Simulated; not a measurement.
# How long does PBE0 take for C3H8OSn?

C3H8OSn (SMILES CC[CH2][Sn][OH]) has 13 atoms, and is taken here as neutral and with spin multiplicity 3, which need not be its ground state. A run at the PBE0/def2-SVPD level (179 basis functions) finished in 11 s, on 2 threads of an Arm Neoverse V2. Every run below took under a minute.

Neighbour distances include: Sn–O 2.01 Å, Sn–C 2.23 Å, C–C 1.52 Å, O–H 0.97 Å. Single point, computed with an electronic-structure code. Settings: def2-SVPD (179 functions); unrestricted; core potential. PBE0 took 11 s on 2 threads of an Arm Neoverse V2. Result: energy −408.23750 hartree.

Another geometry was used too. Neighbour distances include: Sn–O 2.02 Å, Sn–C 2.31 Å, C–C 1.52 to 1.53 Å, O–H 0.96 Å. Single point, run with an electronic-structure code. Settings: def2-SVP (122 functions); unrestricted; no search from other starts; core potential. r²SCAN-D4 took 6.0 s on 2 threads of an Arm Neoverse V2. Result: energy −408.40299 hartree.

The PBE0/def2-SVPD run was launched with `dft run input.yaml --threads 2 --pin off --max-ram 5220MiB --events-out events.jsonl --progress --plain --runs-dir runs`.

Each time is the wall time of a single run on a host shared with other jobs, which makes it rough. The program was a development build of December 2026, and later builds may differ in speed. Unless noted, its times include a search for a lower state from other starts. Results belong to these settings; their convergence is not shown here.
